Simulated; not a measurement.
# The cost of calculations on SnH3S

SnH3S has 5 atoms, and is taken here with a charge of −1 and with spin multiplicity 1. A geometry optimisation at the PBE0-D4/def2-TZVPD level (129 basis functions) took 2.3 min, on 2 threads of an Intel Xeon Platinum 8375C (Ice Lake). Every run below took under five minutes.

Neighbour distances at the start: Sn–S 2.42 Å, S–H 1.50 Å. Geometry optimisation, computed with an electronic-structure code. Settings: def2-TZVPD (129 functions); core potential. PBE0-D4 took 2.3 min on 2 threads of an Intel Xeon Platinum 8375C (Ice Lake). Result: energy −614.18300 hartree.

Neighbour distances at the start: Sn–S 2.30 Å, S–H 1.36 Å. Geometry optimisation, computed with an electronic-structure code. Settings: def2-SVPD (83 functions); core potential. PBE-D4 took 11 s on 2 threads of an Intel Xeon Platinum 8375C (Ice Lake). Result: energy −613.87058 hartree.

The PBE0-D4/def2-TZVPD run was launched with `dft run in.yaml --threads 2 --pin off --events-out ev --progress --plain --max-ram 4352MiB`.

Each time is the wall time of a single run on a host shared with other jobs, which makes it rough. The program was a development build of December 2026, and later builds may differ in speed. Unless noted, its times include a search for a lower state from other starts. Results belong to these settings; their convergence is not shown here.
